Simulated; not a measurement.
# CBN: results and run times by method

CBN has 3 atoms, and is taken here as neutral and with spin multiplicity 1. A run at the CCSD(T)/def2-QZVPP level (171 basis functions) took 16 s, on 1 thread of an Arm Neoverse V1.

Neighbour distances: C–N 1.18 Å, B–N 1.42 Å. Single points, computed with an electronic-structure code.

| Method | Basis | Energy (hartree) | Correlation energy (hartree) | Dipole (D) | Wall time | Hardware | Notes |
| --- | --- | --- | --- | --- | --- | --- | --- |
| PBE | cc-pVDZ (42 functions) | −117.41752 | – | – | 1.3 s | 1 thread, AMD EPYC 7R13 (Zen 3) | unrestricted |
| B97M-V | cc-pVDZ (42 functions) | −117.58671 | – | – | 2.2 s | 1 thread, AMD EPYC 7R13 (Zen 3) | unrestricted |
| r²SCAN | cc-pVDZ (42 functions) | −117.49894 | – | 0.53 | 4.0 s | 1 thread, AMD EPYC 7R13 (Zen 3) | unrestricted; also forces |
| HF | cc-pVDZ (42 functions) | −116.91279 | – | – | 0.49 s | 1 thread, AMD EPYC 7R13 (Zen 3) | unrestricted |
| B3LYP | cc-pVDZ (42 functions) | −117.58048 | – | – | 1.0 s | 1 thread, AMD EPYC 7R13 (Zen 3) | unrestricted |
| PBE0 | cc-pVDZ (42 functions) | −117.42439 | – | 0.75 | 1.3 s | 1 thread, AMD EPYC 7R13 (Zen 3) | unrestricted; also forces |
| ωB97M-V | cc-pVDZ (42 functions) | −117.55253 | – | 0.70 | 2.6 s | 1 thread, AMD EPYC 7R13 (Zen 3) | unrestricted; also forces |
| B2PLYP | cc-pVDZ (42 functions) | −117.46411 | – | – | 2.1 s | 1 thread, AMD EPYC 7R13 (Zen 3) | 3 frozen orbitals; unrestricted |
| RPA@PBE | cc-pVDZ (42 functions) | −117.40568 | −0.51591 | – | 1.1 s | 1 thread, AMD EPYC 7R13 (Zen 3) | 3 frozen orbitals; unrestricted |
| CCSD(T) | cc-pVDZ (42 functions) | −117.26373 | −0.35222 | – | 1.1 s | 1 thread, AMD EPYC 7R13 (Zen 3) | 3 frozen orbitals; also forces |
| CCSD(T) | def2-QZVPP (171 functions) | −117.39002 | −0.44188 | – | 16 s | 1 thread, Arm Neoverse V1 | 3 frozen orbitals |
| CCSDT(Q) | cc-pVDZ (42 functions) | −117.26565 | −0.35414 | – | 6.5 s | 1 thread, AMD EPYC 7R13 (Zen 3) | 3 frozen orbitals |
| CCSDTQ | cc-pVDZ (42 functions) | −117.26557 | −0.35406 | – | 30 s | 1 × NVIDIA H100 + 2 threads, AMD EPYC 7R13 (Zen 3) | 3 frozen orbitals |

No ratio to PBE/cc-pVDZ is drawn for the higher levels, because of different hardware or settings or searches for a lower state. ⟨S²⟩ of the unrestricted determinant reaches 0.22, against 0.00 for a pure spin state. CCSDTQ/cc-pVDZ lies 1.84 millihartree below CCSD(T)/cc-pVDZ.

The CCSD(T)/def2-QZVPP run was launched with `dft run in.yaml --threads 1 --pin off --events-out ev --progress --plain --max-ram 2393MiB`.

Times are wall-clock times, each measured once on a shared host, where other jobs can slow it. Other jobs may have used the GPU too. The program was a development build of December 2026, and later builds may differ in speed. Unless noted, its times include a search for a lower state from other starts. The results hold for the settings shown, and need not be converged.
